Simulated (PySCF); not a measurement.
# C6H11N2: results and run times by method

C6H11N2 (SMILES C=CC(C)=N[N-]CC) has 19 atoms, and is taken here with a charge of −1 and with spin multiplicity 1. A run at the PBE0-D3(BJ)/ma-def2-SVP level (199 basis functions) took 20 s in PySCF, on 1 thread of an Arm Neoverse N1. Every run below took under a minute.

Neighbour distances: N–N 1.28 Å, C–N 1.34 to 1.44 Å, C–C 1.37 to 1.53 Å, C–H 1.09 to 1.11 Å. Single points, run with PySCF 2.14.0 (with in-house routines). Settings: density fitting. Each run used 1 thread of an Arm Neoverse N1.

| Method | Basis | Energy (hartree) | HOMO–LUMO gap (eV) | Wall time |
| --- | --- | --- | --- | --- |
| BHandHLYP | 6-31+G* (166 functions) | −344.50109 | 4.60 | 16 s |
| PBE0-D3(BJ) | ma-def2-SVP (199 functions) | −344.09036 | 3.53 | 20 s |

No ratio is drawn from the two times, since the runs differ in settings.

Times are wall-clock times, each measured once on a host shared with other jobs, which makes it rough. The results hold for the settings shown, and need not be converged.
